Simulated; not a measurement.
C2H7FSSi at 8 levels of theory: results, times and hardware

C2H7FSSi (SMILES C[SiH2]SCF) has 12 atoms, and is taken here as neutral and with spin multiplicity 1. A run at the CCSD(T)/def2-TZVPP level (275 basis functions) took 3.3 min, on 4 threads of an Arm Neoverse V2. Every run below took under five minutes.

Neighbour distances include: Si–S 2.15 Å, C–S 1.80 Å, Si–C 1.86 Å, C–F 1.38 Å. Single points, computed with an electronic-structure code. Hardware for each run: 4 threads of an Arm Neoverse V2.

Method     Basis                       Energy (hartree)  Correlation energy (hartree)  HOMO–LUMO gap (eV)  Dipole (D)  Wall time  Notes
PBE-D4     def2-TZVPP (275 functions)  −867.55451        –                             5.61                1.00        2.5 s      also forces
r²SCAN-D4  def2-TZVPP (275 functions)  −867.93426        –                             6.18                1.07        5.0 s      also forces
B3LYP-D4   def2-TZVPP (275 functions)  −868.13694        –                             7.28                1.07        5.0 s      also forces
PBE0-D4    def2-TZVPP (275 functions)  −867.62953        –                             7.75                –           3.2 s
ωB97X-V    def2-TZVPP (275 functions)  −867.91597        –                             12.19               –           8.5 s
B2PLYP     def2-TZVPP (275 functions)  −867.69624        –                             –                   –           6.0 s      13 frozen orbitals
MP2        def2-QZVPP (521 functions)  −866.83869        −0.97291                      –                   –           21 s       13 frozen orbitals
CCSD(T)    def2-TZVPP (275 functions)  −866.82963        −0.99222                      –                   –           3.3 min    13 frozen orbitals

With matching settings and hardware, r²SCAN-D4/def2-TZVPP took about 1.9 times as long as PBE-D4/def2-TZVPP, and B3LYP-D4/def2-TZVPP about 1.9 times. No ratio to PBE-D4/def2-TZVPP is drawn for the other higher levels, since the runs differ in settings.

The CCSD(T)/def2-TZVPP run was launched with:
    dft run in.yaml --threads 4 --pin off --events-out ev --progress --plain --max-ram 10444MiB

Each time is the wall time of a single run on a host shared with other jobs, which makes it rough. The program was a development build of December 2026, and later builds may differ in speed. Unless noted, its times include a search for a lower state from other starts. The results hold for the settings shown, and need not be converged.
